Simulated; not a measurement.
# Timings for AgSn24O48: PBE, HSE06 and more

The system is a supercell of composition AgSn24O48 with a charge of +1 per cell. A run at the HSE06 level (73 atoms, 1×1×1 k mesh) finished in 3.2 min, on 8 threads of an Intel Xeon Platinum 8559C (Emerald Rapids), building on an earlier run. Every run below took under five minutes.

Cell: 73 atoms, edges of 9.655, 9.655 and 9.714 Å, angles of 90°, 12.40 Å³ per atom. Single points with forces, run with an electronic-structure code. Settings: spin-polarised; total moment held. Each run used 8 threads of an Intel Xeon Platinum 8559C (Emerald Rapids).

| Method | Basis | k mesh | Gap (eV) | Largest force (eV/Å) | Net moment (μB) | Wall time | Notes |
| --- | --- | --- | --- | --- | --- | --- | --- |
| PBE | PAW (an earlier set), 420 eV | 2×2×2 shifted | none | 0.043 | 2.00 | 78 s | started from an earlier run; also populations, field gradients and analysis of states |
| r²SCAN | PAW (an earlier set), 500 eV | 1×1×1 | none | 0.295 | 2.00 | 18 s |  |
| HSE06 | PAW (an earlier set), 420 eV | 1×1×1 | none | 0.617 | 2.00 | 3.2 min | started from an earlier run; also populations, field gradients and analysis of states |

No ratio to PBE is drawn for r²SCAN or HSE06, since the runs differ in settings. At one k point in this cell, the results of HSE06 may be off.

The HSE06 run was launched with `dft run input.yaml --threads 8 --pin off --max-ram 19783MiB --backend cpu --events-out ev --progress --plain --runs-dir out`.

Times are wall-clock times, each measured once on a shared host, where other jobs can slow it. The times of the program are those of a development build of December 2026. With spin, its times can include a search for a lower state. The 1×1×1 mesh is coarse, and a denser one would cost more. Results belong to these settings; their convergence is not shown here.
